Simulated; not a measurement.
# Timings for CaB2C2: PBE, r²SCAN and more

The system is a crystal of composition CaB2C2. A relaxation of cell and atoms at the r²SCAN level (10 atoms, 8×8×8 k mesh) needed 1.8 min, on 1 thread of an Arm Neoverse V1. Every run below took under five minutes.

Starting cell: 10 atoms, space group I4/mcm, edges of 5.293 Å, angles of 119.3°, 119.3° and 91.2°, 10.59 Å³ per atom. Relaxations of cell and atoms, computed with an electronic-structure code. Settings: no spin polarisation.

| Method | Basis | k mesh | Relaxed volume (Å³/atom) | Gap (eV) | Wall time | Hardware |
| --- | --- | --- | --- | --- | --- | --- |
| PBE | PAW, 420 eV | 10×10×10 | 10.68 | 0.48 | 2.0 min | 1 thread, Arm Neoverse V1 |
| PBEsol | PAW, 420 eV | 6×6×6 | 10.34 | 0.48 | 30 s | 4 threads, Intel Xeon at 2.5 GHz (Skylake/Cascade Lake) |
| r²SCAN | PAW, 500 eV | 8×8×8 | 10.56 | 0.80 | 1.8 min | 1 thread, Arm Neoverse V1 |

No ratio to PBE is drawn for r²SCAN, since the runs differ in settings.

The r²SCAN run was launched with `dft run input.yaml --threads 1 --pin off --max-ram 2560MiB --backend cpu --events-out ev --progress --plain --runs-dir out`.

Times are wall-clock times, each measured once on a host shared with other jobs, which makes it rough. The times of the program are those of a development build of December 2026. Gaps are read on the k mesh, which can miss the band edges. Results belong to these settings; their convergence is not shown here.
